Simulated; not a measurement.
# What BLYP and ωB97M-V cost for C2H5ClGeO

C2H5ClGeO (SMILES O[C]1(Cl)[CH2][GeH2]1) has 10 atoms, and is taken here as neutral and with spin multiplicity 3, which need not be its ground state. A run at the ωB97M-V/def2-TZVPP level (253 basis functions) finished in 32 s, on 4 threads of an Intel Xeon Platinum 8259CL (Cascade Lake). Every run below took under a minute.

Neighbour distances include: Ge–C 1.96 to 1.97 Å, C–Cl 1.79 Å, C–O 1.37 Å, C–C 1.51 Å. Single point with forces, run with an electronic-structure code. Settings: def2-TZVPP (253 functions); unrestricted. ωB97M-V took 32 s on 4 threads of an Intel Xeon Platinum 8259CL (Cascade Lake). Result: energy −2691.30919 hartree, dipole 1.15 D.

Another geometry was used too. Neighbour distances include: Ge–C 1.95 Å, C–Cl 1.71 Å, C–O 1.39 Å, C–C 1.47 Å. The geometry need not be a minimum. Single point with forces, run with an electronic-structure code. Settings: aug-cc-pVTZ (362 functions); unrestricted. BLYP-D3(BJ)-ATM took 28 s on 4 threads of an Intel Xeon Platinum 8259CL (Cascade Lake). Result: energy −2691.55507 hartree, dipole 1.37 D.

The ωB97M-V/def2-TZVPP run was launched with `dft run in.yaml --threads 4 --pin off --events-out ev --progress --plain --max-ram 10444MiB`.

Each time is the wall time of a single run on a shared host, where other jobs can slow it. The program was a development build of December 2026, and later builds may differ in speed. Unless noted, its times include a search for a lower state from other starts. Results belong to these settings; their convergence is not shown here.
